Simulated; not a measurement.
# The cost of calculations on SrZn2As2

The system is a crystal of composition SrZn2As2. A relaxation of cell and atoms at the r²SCAN+rVV10 level (10 atoms, 6×6×6 k mesh) took 2.3 min, on 4 threads of an Arm Neoverse V1. Every run below took under five minutes.

Starting cell: 10 atoms, space group I4_1/amd, edges of 7.822 Å, angles of 132.1°, 132.1° and 70.1°, 25.86 Å³ per atom. Relaxation of cell and atoms, run with an electronic-structure code. Settings: plane waves to 500 eV with PAW; a 6×6×6 k mesh; no spin polarisation. r²SCAN+rVV10 took 2.3 min on 4 threads of an Arm Neoverse V1. Result: relaxed volume 26.40 Å³/atom, gap 1.08 eV.

Starting cell: 10 atoms, space group I4_1/amd, edges of 7.266 Å, angles of 129.3°, 129.3° and 74.5°, 22.38 Å³ per atom. Relaxation of cell and atoms, run with an electronic-structure code. Settings: plane waves to 420 eV with PAW; a 6×6×6 k mesh; no spin polarisation. PBEsol took 81 s on 4 threads of an Arm Neoverse V1. Result: relaxed volume 25.86 Å³/atom, gap 0.70 eV.

The r²SCAN+rVV10 run was launched with `dft run input.yaml --threads 4 --pin off --max-ram 4608MiB --backend cpu --events-out ev --progress --plain --runs-dir out`.

Times are wall-clock times, each measured once on a host shared with other jobs, which makes it rough. The program was a development build of December 2026, and later builds may differ in speed. Gaps are read on the k mesh, which can miss the band edges. Results belong to these settings; their convergence is not shown here.
